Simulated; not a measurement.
C10H22S: results and run times by method

C10H22S has 33 atoms, and is taken here with a charge of −1 and with spin multiplicity 2. A run at the PBE0-D4/def2-SVP level (268 basis functions) needed 31 s, on 4 threads of an Intel Xeon at 2.7 GHz.

Neighbour distances: C–S 1.83 Å, C–C 1.53 Å, S–H 1.35 Å, C–H 1.10 to 1.11 Å. Single points, computed with an electronic-structure code. Settings: no search from other starts. Each run used 4 threads of an Intel Xeon at 2.7 GHz.

Method   Basis                      Energy (hartree)  Wall time  Notes
PBE-D4   def2-SVP (268 functions)   −791.31424        16 s       unrestricted; started from an earlier run
BHLYP    6-31++G** (334 functions)  −792.24149        48 s       restricted open-shell; also forces
PBE0-D4  def2-SVP (268 functions)   −791.41960        31 s       unrestricted

No ratio to PBE-D4/def2-SVP is drawn for BHLYP/6-31++G** or PBE0-D4/def2-SVP, since the runs differ in settings. The highest filled level lies above zero in at least one run, where the extra charge is then held only by the finite basis.

The PBE0-D4/def2-SVP run was launched with:
    dft run in.yaml --threads 4 --pin off --events-out ev --progress --plain --max-ram 6963MiB

Times are wall-clock times, each measured once on a shared host, where other jobs can slow it. The times of the program are those of a development build of December 2026. The results hold for the settings shown, and need not be converged.
